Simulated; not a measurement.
# How long does r²SCAN take for C6H9NO?

C6H9NO (SMILES NC1CC=CC=C1O) has 17 atoms, and is taken here as neutral and with spin multiplicity 1. A run at the r²SCAN-D4/def2-SVP level (157 basis functions) needed 6.3 s, on 2 threads of an Intel Xeon at 2.5 GHz (Skylake/Cascade Lake). Every run below took under ten seconds.

Neighbour distances include: C–O 1.36 Å, C–N 1.46 Å, C–C 1.33 to 1.53 Å, O–H 0.97 Å. Single points, run with an electronic-structure code. Each one ran with 2 threads of an Intel Xeon at 2.5 GHz (Skylake/Cascade Lake).

| Method | Basis | Energy (hartree) | HOMO–LUMO gap (eV) | Wall time | Notes |
| --- | --- | --- | --- | --- | --- |
| r²SCAN-D4 | def2-SVP (157 functions) | −363.51826 | 3.67 | 6.3 s | no search from other starts |
| HF | STO-3G (49 functions) | −357.19116 | – | 1.2 s |  |

No cost ratio is given, since the runs differ in settings.

The r²SCAN-D4/def2-SVP run was launched with `dft run input.yaml --threads 2 --pin off --max-ram 5220MiB --events-out events.jsonl --progress --plain --runs-dir runs`.

Times are wall-clock times, each measured once on a shared host, where other jobs can slow it. The times of the program are those of a development build of December 2026. Unless noted, its times include a search for a lower state from other starts. Results belong to these settings; their convergence is not shown here.
